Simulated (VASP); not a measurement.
# TlPO4: results and run times by method

The system is a periodic cell of composition TlPO4. A run at the r²SCAN level (24 atoms, 5×5×2 k mesh) finished in 6.0 min in VASP, on one NVIDIA H100 GPU and 4 MPI ranks on an AMD EPYC 7R13 (Zen 3). Every run below took under ten minutes.

Cell: 24 atoms, space group P2_1/c, edges of 4.671, 4.569 and 14.596 Å, angles of 90°, 90.2° and 90°, 12.98 Å³ per atom. Single points with forces, stress and field gradients, run with VASP 6.6.1. Settings: a 5×5×2 k mesh; no spin polarisation.

| Method | Basis | Gap (eV) | Pressure (GPa) | Largest force (eV/Å) | Wall time | Hardware |
| --- | --- | --- | --- | --- | --- | --- |
| PBE | PAW (O, P, Tl_d), 520 eV | 0.57 | 0.0 | 0.100 | 4.0 min | 1 × NVIDIA H100 + 1 MPI rank, AMD EPYC 7R13 (Zen 3) |
| r²SCAN | PAW (O, P, Tl_d), 580 eV | 0.98 | −6.6 | 0.622 | 6.0 min | 1 × NVIDIA H100 + 4 MPI ranks, AMD EPYC 7R13 (Zen 3) |

No ratio is drawn from the two times, since the runs differ in hardware and settings. The time of r²SCAN includes a first step with PBE, which took 3.1 min. A busy host probably lengthened the run of r²SCAN.

Each step of the r²SCAN run was launched with `mpirun -np 4 vasp_std > vasp.out`.

Each time is the wall time of a single run on a shared host, where other jobs can slow it. Other jobs may have used the GPU too. Gaps are read on the k mesh, which can miss the band edges. The results hold for the settings shown, and need not be converged.
